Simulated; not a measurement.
# The cost of calculations on Ti2Te3

Ti2Te3 has 5 atoms, and is taken here as neutral and with spin multiplicity 1. A run at the MP2/def2-TZVP level (240 basis functions) needed 57 s, on 4 threads of an Intel Xeon 6975P-C (Granite Rapids), building on an earlier run. Every run below took under a minute.

Neighbour distances: Te–Te 2.82 Å, Ti–Te 2.64 to 2.81 Å, Ti–Ti 2.24 Å. Single points, computed with an electronic-structure code. Settings: no search from other starts. Hardware for each run: 4 threads of an Intel Xeon 6975P-C (Granite Rapids).

| Method | Basis | Energy (hartree) | Correlation energy (hartree) | HOMO–LUMO gap (eV) | Dipole (D) | Wall time | Notes |
| --- | --- | --- | --- | --- | --- | --- | --- |
| PBE-D4 | def2-TZVP (240 functions) | −2502.72979 | – | 0.22 | 2.45 | 3.2 s | core potential; started from an earlier run; also forces |
| r²SCAN-D4 | def2-TZVP (240 functions) | −2503.41158 | – | 0.44 | – | 5.5 s | core potential; started from an earlier run |
| HF | STO-3G (117 functions) | −21320.98233 | – | 6.81 | – | 4.1 s |  |
| HSE06-D4 | def2-TZVP (240 functions) | −2502.75187 | – | 1.20 | – | 6.0 s | core potential; started from an earlier run |
| PBE0-D4 | def2-TZVP (240 functions) | −2502.77136 | – | 1.96 | – | 8.5 s | core potential; started from an earlier run |
| r²SCANh-D4 | def2-TZVP (240 functions) | −2503.34078 | – | 1.11 | – | 7.5 s | core potential; started from an earlier run |
| MP2 | def2-TZVP (240 functions) | −2499.94045 | −2.04571 | – | – | 57 s | 22 frozen orbitals; core potential; started from an earlier run |

No ratio to PBE-D4/def2-TZVP is drawn for the higher levels, since the runs differ in settings.

The MP2/def2-TZVP run was launched with `dft run in.yaml --threads 4 --pin off --events-out ev --progress --plain --max-ram 4787MiB`.

Each time is the wall time of a single run on a host shared with other jobs, which makes it rough. The times of the program are those of a development build of December 2026. Results belong to these settings; their convergence is not shown here.
